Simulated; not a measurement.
# The cost of calculations on AuSi127

The system is a supercell of composition AuSi127 with a charge of +1 per cell. A run at the HSE06 level (128 atoms, 1×1×1 shifted k mesh) needed 87 s, on one NVIDIA GB300 GPU and 8 threads of an Arm Neoverse V2. Every run below took under five minutes.

Cell: 128 atoms, edges of 15.366 Å, angles of 60°, 20.04 Å³ per atom. Single point with forces, populations and analysis of states, run with an electronic-structure code. Settings: plane waves to 420 eV with PAW; a 1×1×1 shifted k mesh; no spin polarisation; symmetry off. HSE06 took 87 s on one NVIDIA GB300 GPU and 8 threads of an Arm Neoverse V2. Result: largest force 0.255 eV/Å.

At one k point in this cell, the results of HSE06 may be off.

Starting cell: 128 atoms, edges of 15.366 Å, angles of 60°, 20.04 Å³ per atom. Its atoms' positions may differ from those above. Relaxation of the atoms, computed with an electronic-structure code. Further output: populations. Settings: plane waves to 420 eV with PAW; a 1×1×1 shifted k mesh; no spin polarisation; symmetry off. PBEsol took 11 s on one NVIDIA GB300 GPU and 8 threads of an Arm Neoverse V2. Result: gap 0.43 eV.

The HSE06 run was launched with `dft run in.yaml --threads 8 --pin off --max-ram 118750MiB --runs-dir r --events-out ev --progress --plain --backend cuda --devices 0,`.

Each time is the wall time of a single run on a shared host, where other jobs can slow it. Other jobs may have used the GPU too. The program was a development build of December 2026, and later builds may differ in speed. Gaps lie between the cell's highest filled and lowest empty level on the k mesh. The results hold for the settings shown, and need not be converged.
